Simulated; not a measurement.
# BSnPH4 at 3 levels of theory: results, times and hardware

BSnPH4 (SMILES B[PH]#[SnH]) has 7 atoms, and is taken here as neutral and with spin multiplicity 1. A run at the CCSD(T)/def2-TZVP level (142 basis functions) finished in 51 s, on 1 thread of an Arm Neoverse V2.

Neighbour distances include: Sn–P 2.53 Å, B–P 1.85 Å, Sn–H 1.79 Å, P–H 1.42 Å. Single points, computed with an electronic-structure code. Settings: core potential. Hardware for each run: 1 thread of an Arm Neoverse V2.
- PBE0 (def2-TZVPD, 172 functions; also forces): 9.6 s; energy −582.74157 hartree, HOMO–LUMO gap 4.00 eV, dipole 1.56 D
- CCSD(T) (def2-TZVP, 142 functions; 10 frozen orbitals): 51 s; energy −581.71210 hartree, correlation energy −0.60995 hartree

No ratio is drawn from the two times, since the runs differ in settings.

Another geometry was used too. Neighbour distances include: Sn–P 2.48 Å, B–P 1.83 Å, Sn–H 1.82 Å, P–H 1.38 Å. Single point, computed with an electronic-structure code. Settings: def2-SVP (78 functions); no search from other starts; core potential. r²SCAN-D4 took 2.4 s on 1 thread of an Arm Neoverse V2. Result: energy −582.78409 hartree, HOMO–LUMO gap 2.68 eV.

The CCSD(T)/def2-TZVP run was launched with `dft run input.yaml --threads 1 --pin off --max-ram 2610MiB --events-out events.jsonl --progress --plain --runs-dir runs`.

Each time is the wall time of a single run on a shared host, where other jobs can slow it. The program was a development build of December 2026, and later builds may differ in speed. Unless noted, its times include a search for a lower state from other starts. The results hold for the settings shown, and need not be converged.
